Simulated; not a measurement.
# Timings for Si2SF: PBE0, CCSD(T) and more

Si2SF (SMILES F[Si]1=[Si-]S1) has 4 atoms, and is taken here with a charge of −1 and with spin multiplicity 1. A run at the CCSD(T)/def2-SVPD level (98 basis functions) took 26 s, on 1 thread of an Intel Xeon at 2.5 GHz (Skylake/Cascade Lake). Every run below took under a minute.

Neighbour distances: Si–S 2.14 to 2.34 Å, Si–Si 2.44 Å, Si–F 1.74 Å. Single points, run with an electronic-structure code. Hardware for each run: 1 thread of an Intel Xeon at 2.5 GHz (Skylake/Cascade Lake).

| Method | Basis | Energy (hartree) | Correlation energy (hartree) | HOMO–LUMO gap (eV) | Wall time | Notes |
| --- | --- | --- | --- | --- | --- | --- |
| PBE0 | def2-TZVPD (172 functions) | −1076.73500 | – | 2.61 | 16 s | also forces |
| MP2 | def2-TZVPPD (187 functions) | −1075.63493 | −0.64804 | – | 18 s | 16 frozen orbitals |
| CCSD(T) | def2-SVPD (98 functions) | −1075.10800 | −0.57209 | – | 26 s | 16 frozen orbitals |

No ratio to PBE0/def2-TZVPD is drawn for MP2/def2-TZVPPD or CCSD(T)/def2-SVPD, since the runs differ in settings.

The CCSD(T)/def2-SVPD run was launched with `dft run input.yaml --threads 1 --pin off --max-ram 2610MiB --events-out events.jsonl --progress --plain --runs-dir runs`.

Times are wall-clock times, each measured once on a host shared with other jobs, which makes it rough. The program was a development build of December 2026, and later builds may differ in speed. Unless noted, its times include a search for a lower state from other starts. The results hold for the settings shown, and need not be converged.
